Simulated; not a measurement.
# The cost of calculations on Mg3La

The system is a crystal of composition Mg3La. A run at the HSE06 level (4 atoms, 6×6×6 k mesh) finished in 2.2 min, on 2 threads of an Intel Xeon Platinum 8259CL (Cascade Lake). Every run below took under five minutes.

Cell: 4 atoms, space group Fm-3m, edges of 5.309 Å, angles of 60°, 26.45 Å³ per atom. Single points with forces and stress, computed with an electronic-structure code. Settings: no spin polarisation. Each one ran with 2 threads of an Intel Xeon Platinum 8259CL (Cascade Lake).

| Method | Basis | k mesh | Gap (eV) | Pressure (GPa) | Wall time | Notes |
| --- | --- | --- | --- | --- | --- | --- |
| PBE | PAW, 420 eV | 8×8×8 | none | 0.0 | 2.8 s |  |
| r²SCAN | PAW, 500 eV | 8×8×8 | none | −0.1 | 7.5 s | also populations and fields on a grid |
| HSE06 | PAW, 420 eV | 6×6×6 | none | −0.1 | 2.2 min | also populations and fields on a grid |

No ratio to PBE is drawn for r²SCAN or HSE06, since the runs differ in settings.

Starting cell: 4 atoms, space group Fm-3m, edges of 5.298 Å, angles of 60°, 26.29 Å³ per atom. Relaxations of cell and atoms, computed with an electronic-structure code. Settings: a 10×10×10 k mesh; no spin polarisation.

| Method | Basis | Relaxed volume (Å³/atom) | Gap (eV) | Wall time | Hardware | Notes |
| --- | --- | --- | --- | --- | --- | --- |
| PBE | PAW, 420 eV | 26.44 | none | 6.0 s | 4 threads, Arm Neoverse V1 | also fields on a grid |
| r²SCAN | PAW, 500 eV | 26.37 | none | 39 s | 2 threads, Intel Xeon at 2.5 GHz (Skylake/Cascade Lake) |  |

No ratio is drawn from the two times, since the runs differ in hardware and settings.

The HSE06 run was launched with `dft run input.yaml --threads 2 --pin off --max-ram 2662MiB --backend cpu --events-out ev --progress --plain --runs-dir out`.

Times are wall-clock times, each measured once on a host shared with other jobs, which makes it rough. The times of the program are those of a development build of December 2026. Results belong to these settings; their convergence is not shown here.
